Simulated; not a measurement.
# What PBE and HSE06 cost for Si126As2

The system is a supercell of composition Si126As2 with a charge of +1 per cell. A run at the HSE06 level (128 atoms, 1×1×1 shifted k mesh) finished in 2.6 min, on one NVIDIA H100 GPU and 5 threads of an AMD EPYC 7R13 (Zen 3), building on an earlier run. Every run below took under five minutes.

Cell: 128 atoms, edges of 15.471 Å, angles of 60°, 20.46 Å³ per atom. Single points with forces, run with an electronic-structure code. Settings: spin-polarised; total moment held. Each run used one NVIDIA H100 GPU and 5 threads of an AMD EPYC 7R13 (Zen 3).

| Method | Basis | k mesh | Gap (eV) | Largest force (eV/Å) | Net moment (μB) | Wall time | Notes |
| --- | --- | --- | --- | --- | --- | --- | --- |
| PBE | PAW (an earlier set), 420 eV | 2×2×2 shifted | none | 0.096 | 1.00 | 68 s | started from an earlier run; also populations, field gradients and analysis of states |
| r²SCAN | PAW (an earlier set), 500 eV | 2×2×2 shifted | 0.13 | 0.324 | 1.00 | 37 s |  |
| HSE06 | PAW (an earlier set), 420 eV | 1×1×1 shifted | – | 0.258 | – | 2.6 min | started from an earlier run; also populations, field gradients and analysis of states |

No ratio to PBE is drawn for r²SCAN or HSE06, since the runs differ in settings. At one k point in this cell, the results of HSE06 may be off.

Each time is the wall time of a single run on a shared host, where other jobs can slow it. Other jobs may have used the GPU too. The times of the program are those of a development build of December 2026. With spin, its times can include a search for a lower state. Gaps lie between the cell's highest filled and lowest empty level on the k mesh. Results belong to these settings; their convergence is not shown here.
